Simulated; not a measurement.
# How long does r²SCAN take for C5H11BO?

C5H11BO (SMILES BOC(C=C)CC) has 18 atoms, and is taken here as neutral and with spin multiplicity 1. A run at the r²SCAN-D4/def2-SVP level (153 basis functions) took 2.5 s, on 4 threads of an Arm Neoverse V1. Every run below took under ten seconds.

Neighbour distances include: C–O 1.41 Å, B–O 1.32 Å, C–C 1.32 to 1.54 Å, C–H 1.08 to 1.10 Å. Single points, computed with an electronic-structure code. Hardware for each run: 4 threads of an Arm Neoverse V1.

| Method | Basis | Energy (hartree) | Wall time | Notes |
| --- | --- | --- | --- | --- |
| r²SCAN-D4 | def2-SVP (153 functions) | −296.82611 | 2.5 s | no search from other starts |
| HF | STO-3G (46 functions) | −291.66420 | 0.22 s |  |

No ratio is drawn from the two times, since the runs differ in settings.

The r²SCAN-D4/def2-SVP run was launched with `dft run input.yaml --threads 4 --pin off --max-ram 7830MiB --events-out events.jsonl --progress --plain --runs-dir runs`.

Times are wall-clock times, each measured once on a host shared with other jobs, which makes it rough. The program was a development build of December 2026, and later builds may differ in speed. Unless noted, its times include a search for a lower state from other starts. Results belong to these settings; their convergence is not shown here.
